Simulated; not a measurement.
# The cost of calculations on C5H13BO

C5H13BO (SMILES [BH3-][O+]1CCC(C)C1) has 20 atoms, and is taken here as neutral and with spin multiplicity 1. A run at the r²SCAN-D4/def2-SVP level (163 basis functions) needed 2.4 s, on 4 threads of an Arm Neoverse V1.

Neighbour distances include: C–O 1.42 Å, B–O 1.63 Å, C–C 1.53 to 1.54 Å, C–H 1.09 to 1.10 Å. Single points, computed with an electronic-structure code. Each one ran with 4 threads of an Arm Neoverse V1.
- r²SCAN-D4 (def2-SVP, 163 functions; no search from other starts): 2.4 s; energy −297.99569 hartree
- HF (STO-3G, 48 functions): 0.24 s; energy −292.86141 hartree

No ratio is drawn from the two times, since the runs differ in settings.

The r²SCAN-D4/def2-SVP run was launched with `dft run input.yaml --threads 4 --pin off --max-ram 7830MiB --events-out events.jsonl --progress --plain --runs-dir runs`.

Each time is the wall time of a single run on a host shared with other jobs, which makes it rough. The program was a development build of December 2026, and later builds may differ in speed. Unless noted, its times include a search for a lower state from other starts. The results hold for the settings shown, and need not be converged.
